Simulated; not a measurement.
# Timings for C8H16: PBE, CCSD(T) and more

C8H16 has 24 atoms, and is taken here with a charge of +1 and with spin multiplicity 2. A run at the CCSD(T)/def2-TZVPP level (472 basis functions) needed 6.3 min, on one NVIDIA H100 GPU and 4 threads of an AMD EPYC 7R13 (Zen 3).

Neighbour distances: C–C 1.33 to 1.53 Å, C–H 1.08 to 1.10 Å. Single points, computed with an electronic-structure code. Settings: unrestricted. Each run used one NVIDIA H100 GPU and 4 threads of an AMD EPYC 7R13 (Zen 3).

| Method | Basis | Energy (hartree) | Correlation energy (hartree) | Wall time | Notes |
| --- | --- | --- | --- | --- | --- |
| PBE-D4 | def2-TZVPP (472 functions) | −313.81344 | – | 27 s |  |
| r²SCAN-D4 | def2-TZVPP (472 functions) | −314.04953 | – | 46 s |  |
| B3LYP-D4 | def2-TZVPP (472 functions) | −314.28340 | – | 35 s |  |
| PBE0-D4 | def2-TZVPP (472 functions) | −313.86035 | – | 28 s |  |
| ωB97M-V | def2-TZVPP (472 functions) | −314.05171 | – | 28 s |  |
| B2PLYP | def2-TZVPP (472 functions) | −313.92633 | – | 14 s | 8 frozen orbitals |
| MP2 | def2-QZVPP (936 functions) | −313.47537 | −1.40141 | 18 s | 8 frozen orbitals |
| CCSD(T) | def2-TZVPP (472 functions) | −313.52693 | −1.46768 | 6.3 min | 8 frozen orbitals |

No ratio to PBE-D4/def2-TZVPP is drawn for the higher levels, because of different settings or searches for a lower state.

The CCSD(T)/def2-TZVPP run was launched with `dft run in.yaml --threads 4 --pin off --events-out ev --progress --plain --max-ram 46080MiB --backend cuda --devices 0, --max-vram 37GiB`.

Times are wall-clock times, each measured once on a host shared with other jobs, which makes it rough. Other jobs may have used the GPU too. The program was a development build of December 2026, and later builds may differ in speed. Unless noted, its times include a search for a lower state from other starts. The results hold for the settings shown, and need not be converged.
